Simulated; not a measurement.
# The cost of calculations on Ti3O8

Ti3O8 has 11 atoms, and is taken here as neutral and with spin multiplicity 1. A run at the PBE0-D4/def2-TZVP level (383 basis functions) needed 20 s, on 4 threads of an AMD EPYC 7B13 (Zen 3), building on an earlier run. Every run below took under a minute.

Neighbour distances: Ti–Ti 2.70 to 3.79 Å, Ti–O 1.61 to 2.03 Å, O–O 1.39 to 1.46 Å. Single points, run with an electronic-structure code. Settings: def2-TZVP (383 functions); no search from other starts; started from an earlier run. Each run used 4 threads of an AMD EPYC 7B13 (Zen 3).

| Method | Energy (hartree) | HOMO–LUMO gap (eV) | Dipole (D) | Wall time | Notes |
| --- | --- | --- | --- | --- | --- |
| PBE-D4 | −3149.60844 | 1.40 | 5.62 | 9.0 s | also forces |
| r²SCAN-D4 | −3150.46205 | 1.74 | – | 15 s |  |
| PBE0-D4 | −3149.52841 | 3.68 | – | 20 s |  |

No ratio to PBE-D4 is drawn for r²SCAN-D4 or PBE0-D4, since the runs differ in settings.

The PBE0-D4 run was launched with `dft run in.yaml --threads 4 --pin off --events-out ev --progress --plain --max-ram 6963MiB`.

Times are wall-clock times, each measured once on a shared host, where other jobs can slow it. The program was a development build of December 2026, and later builds may differ in speed. Results belong to these settings; their convergence is not shown here.
